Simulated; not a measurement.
# The cost of calculations on C5H6OSe

C5H6OSe (SMILES Cc1cc[se]c1O) has 13 atoms, and is taken here as neutral and with spin multiplicity 1. A run at the CCSD(T)/def2-SVP level (146 basis functions) took 96 s, on 2 threads of an Arm Neoverse V1.

Neighbour distances include: C–Se 1.88 to 1.89 Å, C–O 1.35 Å, C–C 1.37 to 1.51 Å, O–H 0.98 Å. Single points, computed with an electronic-structure code. Each run used 2 threads of an Arm Neoverse V1.

| Method | Basis | Energy (hartree) | Correlation energy (hartree) | Wall time | Notes |
| --- | --- | --- | --- | --- | --- |
| MP2 | def2-TZVPP (318 functions) | −2668.92565 | −1.32568 | 24 s | 15 frozen orbitals |
| CCSD(T) | def2-SVP (146 functions) | −2668.16821 | −1.17069 | 96 s | 15 frozen orbitals |

No ratio is drawn from the two times, since the runs differ in settings.

Another geometry was used too. Neighbour distances include: C–Se 1.87 Å, C–O 1.36 Å, C–C 1.35 to 1.50 Å, O–H 0.97 Å. Single point, run with an electronic-structure code. Settings: def2-SVP (146 functions); no search from other starts. r²SCAN-D4 took 3.9 s on 2 threads of an Arm Neoverse V1. Result: energy −2670.24817 hartree, HOMO–LUMO gap 4.25 eV.

The CCSD(T)/def2-SVP run was launched with `dft run input.yaml --threads 2 --pin off --max-ram 5220MiB --events-out events.jsonl --progress --plain --runs-dir runs`.

Each time is the wall time of a single run on a host shared with other jobs, which makes it rough. The times of the program are those of a development build of December 2026. Unless noted, its times include a search for a lower state from other starts. The results hold for the settings shown, and need not be converged.
